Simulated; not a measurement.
# Timings for Cu17Ga16Se32: PBEsol and HSE06

The system is a supercell of composition Cu17Ga16Se32 with a charge of +1 per cell. A run at the HSE06 level (65 atoms, 1×1×1 shifted k mesh) needed 2.0 min, on one NVIDIA H100 GPU and 4 threads of an AMD EPYC 7R13 (Zen 3).

Cell: 65 atoms, edges of 11.140, 11.140 and 11.071 Å, angles of 90°, 21.14 Å³ per atom. Single point with forces, populations and analysis of states, run with an electronic-structure code. Settings: plane waves to 420 eV with PAW; a 1×1×1 shifted k mesh; no spin polarisation; symmetry off. HSE06 took 2.0 min on one NVIDIA H100 GPU and 4 threads of an AMD EPYC 7R13 (Zen 3). Result: gap 2.32 eV, largest force 0.494 eV/Å.

Starting cell: 65 atoms, edges of 11.140, 11.140 and 11.071 Å, angles of 90°, 21.14 Å³ per atom. Its atoms' positions may differ from those above. Relaxation of the atoms, computed with an electronic-structure code. Further output: populations and fields on a grid. Settings: plane waves to 420 eV with PAW; a 1×1×1 shifted k mesh; no spin polarisation; symmetry off. PBEsol took 23 s on one NVIDIA H100 GPU and 4 threads of an AMD EPYC 7R13 (Zen 3). Result: gap 0.25 eV.

The HSE06 run was launched with `dft run in.yaml --threads 4 --pin off --max-ram 61750MiB --runs-dir r --events-out ev --progress --plain --backend cuda --devices 0, --max-vram 37GiB`.

Times are wall-clock times, each measured once on a shared host, where other jobs can slow it. Other jobs may have used the GPU too. The program was a development build of December 2026, and later builds may differ in speed. Gaps lie between the cell's highest filled and lowest empty level on the k mesh. Results belong to these settings; their convergence is not shown here.
